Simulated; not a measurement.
# Timings for BSi2NH8O: PBE, CCSD(T) and more

BSi2NH8O (SMILES BO[SiH](N)[SiH3]) has 13 atoms, and is taken here as neutral and with spin multiplicity 1. A run at the CCSD(T)/def2-TZVPP level (289 basis functions) took 4.7 min, on 4 threads of an Arm Neoverse V1. Every run below took under five minutes.

Neighbour distances include: Si–Si 2.35 Å, Si–O 1.67 Å, Si–N 1.70 Å, B–O 1.34 Å. Single points, run with an electronic-structure code. Hardware for each run: 4 threads of an Arm Neoverse V1.

| Method | Basis | Energy (hartree) | Correlation energy (hartree) | HOMO–LUMO gap (eV) | Dipole (D) | Wall time | Notes |
| --- | --- | --- | --- | --- | --- | --- | --- |
| PBE-D4 | def2-TZVPP (289 functions) | −738.31130 | – | 4.88 | 1.85 | 3.4 s | also forces |
| r²SCAN-D4 | def2-TZVPP (289 functions) | −738.66934 | – | 5.56 | 1.78 | 6.5 s | also forces |
| B3LYP-D4 | def2-TZVPP (289 functions) | −738.88225 | – | 6.75 | 1.70 | 6.5 s | also forces |
| PBE0-D4 | def2-TZVPP (289 functions) | −738.38488 | – | 7.22 | – | 4.5 s |  |
| ωB97X-V | def2-TZVPP (289 functions) | −738.67071 | – | 11.72 | – | 11 s |  |
| B2PLYP | def2-TZVPP (289 functions) | −738.44617 | – | – | – | 8.0 s | 13 frozen orbitals |
| MP2 | def2-QZVPP (551 functions) | −737.60789 | −0.85924 | – | – | 31 s | 13 frozen orbitals |
| CCSD(T) | def2-TZVPP (289 functions) | −737.60956 | −0.88737 | – | – | 4.7 min | 13 frozen orbitals |

With matching settings and hardware, r²SCAN-D4/def2-TZVPP took about 1.9 times as long as PBE-D4/def2-TZVPP, and B3LYP-D4/def2-TZVPP about 1.9 times. No ratio to PBE-D4/def2-TZVPP is drawn for the other higher levels, since the runs differ in settings.

The CCSD(T)/def2-TZVPP run was launched with `dft run in.yaml --threads 4 --pin off --events-out ev --progress --plain --max-ram 10444MiB`.

Times are wall-clock times, each measured once on a shared host, where other jobs can slow it. The times of the program are those of a development build of December 2026. Unless noted, its times include a search for a lower state from other starts. The results hold for the settings shown, and need not be converged.
